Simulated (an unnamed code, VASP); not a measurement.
# Sn4Ge4 at 2 levels of theory: results, times and hardware

The system is an interface cell of composition Sn4Ge4. A run at the HSE06+SOC level (8 atoms, 4×3×2 k mesh) needed 40 s in the unnamed code, on one NVIDIA GB300 GPU and 8 threads of an Arm Neoverse V2.

Cell: 8 atoms, edges of 4.013, 5.676 and 9.380 Å, angles of 90°. Single point with forces, populations and analysis of states, run with the unnamed code. Settings: plane waves to 420 eV with PAW; a 4×3×2 k mesh; noncollinear spin. HSE06+SOC took 40 s on one NVIDIA GB300 GPU and 8 threads of an Arm Neoverse V2. Result: no gap, largest force 0.116 eV/Å.

The cell is the same as above. Single point with forces and stress, run with VASP 6.6.1. Settings: plane waves to 410 eV with PAW (Ge_d, Sn_d); a 6×4×3 k mesh; no spin polarisation; PBEsol with 1 MPI rank on a virtual AMD Turin. Result: no gap, largest force 0.014 eV/Å.

A busy host probably lengthened the run of PBEsol.

The HSE06+SOC run was launched with `dft run in.yaml --threads 8 --pin off --max-ram 118750MiB --runs-dir r --events-out ev --progress --plain --backend cuda --devices 0,`.

Times are wall-clock times, each measured once on a host shared with other jobs, which makes it rough. Other jobs may have used the GPU too. The unnamed code was a development build of December 2026, and later builds may differ in speed. With spin, its times can include a search for a lower state. The results hold for the settings shown, and need not be converged.
